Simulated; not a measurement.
# C2H4BK: results and run times by method

C2H4BK has 8 atoms, and is taken here as neutral and with spin multiplicity 1. A run at the r²SCAN-D4/def2-SVP level (86 basis functions) finished in 0.87 s, on 2 threads of an Intel Xeon 6975P-C (Granite Rapids). Every run below took under ten seconds.

Neighbour distances include: K–C 2.68 to 2.73 Å, K–B 2.62 Å, C–C 1.32 Å, B–C 1.58 to 1.60 Å. Single points, run with an electronic-structure code. Each run used 2 threads of an Intel Xeon 6975P-C (Granite Rapids).

| Method | Basis | Energy (hartree) | Wall time | Notes |
| --- | --- | --- | --- | --- |
| r²SCAN-D4 | def2-SVP (86 functions) | −703.06321 | 0.87 s | no search from other starts |
| HF | STO-3G (32 functions) | −694.47386 | 0.10 s |  |

No cost ratio is given, since the runs differ in settings.

The r²SCAN-D4/def2-SVP run was launched with `dft run input.yaml --threads 2 --pin off --max-ram 4350MiB --events-out events.jsonl --progress --plain --runs-dir runs`.

Each time is the wall time of a single run on a host shared with other jobs, which makes it rough. The times of the program are those of a development build of December 2026. Unless noted, its times include a search for a lower state from other starts. The results hold for the settings shown, and need not be converged.
